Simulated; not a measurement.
Timings for LaSc3B4O12: PBE and r²SCAN

The system is a crystal of composition LaSc3B4O12. A run at the r²SCAN level (20 atoms, 4×4×4 k mesh) finished in 39 s, on 1 thread of an Intel Xeon 6975P-C (Granite Rapids). Every run below took under a minute.

Cell: 20 atoms, space group R32, edges of 6.240 Å, angles of 100.9°, 11.39 Å³ per atom. Single points with forces, stress, populations and field gradients, computed with an electronic-structure code. Settings: a 4×4×4 k mesh; no spin polarisation. Each run used 1 thread of an Intel Xeon 6975P-C (Granite Rapids).

Method  Basis        Gap (eV)  Pressure (GPa)  Largest force (eV/Å)  Wall time
PBE     PAW, 420 eV  3.92      −0.5            0.078                 20 s
r²SCAN  PAW, 500 eV  4.43      −4.2            0.361                 39 s

No ratio is drawn from the two times, since the runs differ in settings.

The r²SCAN run was launched with:
    dft run input.yaml --threads 1 --pin off --max-ram 2560MiB --backend cpu --events-out ev --progress --plain --runs-dir out

Times are wall-clock times, each measured once on a shared host, where other jobs can slow it. The times of the program are those of a development build of December 2026. Gaps are read on the k mesh, which can miss the band edges. The results hold for the settings shown, and need not be converged.
